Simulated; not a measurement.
# What PBE and B2PLYP cost for Cu3O3

Cu3O3 has 6 atoms, and is taken here with a charge of +1 and with spin multiplicity 3, which need not be its ground state. A run at the B2PLYP/def2-TZVP level (228 basis functions) finished in 33 s, on 4 threads of an Intel Xeon 6975P-C (Granite Rapids), building on an earlier run.

Neighbour distances: Cu–Cu 2.47 to 2.63 Å, Cu–O 1.80 to 1.87 Å. Single points, computed with an electronic-structure code. Settings: def2-TZVP (228 functions); unrestricted; no search from other starts. Each run used 4 threads of an Intel Xeon 6975P-C (Granite Rapids).
- PBE-D4 (started from an earlier run): 12 s; energy −5146.07244 hartree
- PBE0-D4: 20 s; energy −5145.98510 hartree
- B2PLYP (30 frozen orbitals; started from an earlier run): 33 s; energy −5145.89312 hartree

No ratio to PBE-D4 is drawn for PBE0-D4 or B2PLYP, because of different settings or a start from an earlier run. ⟨S²⟩ of the unrestricted determinant reaches 3.05, against 2.00 for a pure spin state.

The B2PLYP run was launched with `dft run in.yaml --threads 4 --pin off --events-out ev --progress --plain --max-ram 4787MiB`.

Times are wall-clock times, each measured once on a host shared with other jobs, which makes it rough. The times of the program are those of a development build of December 2026. Results belong to these settings; their convergence is not shown here.
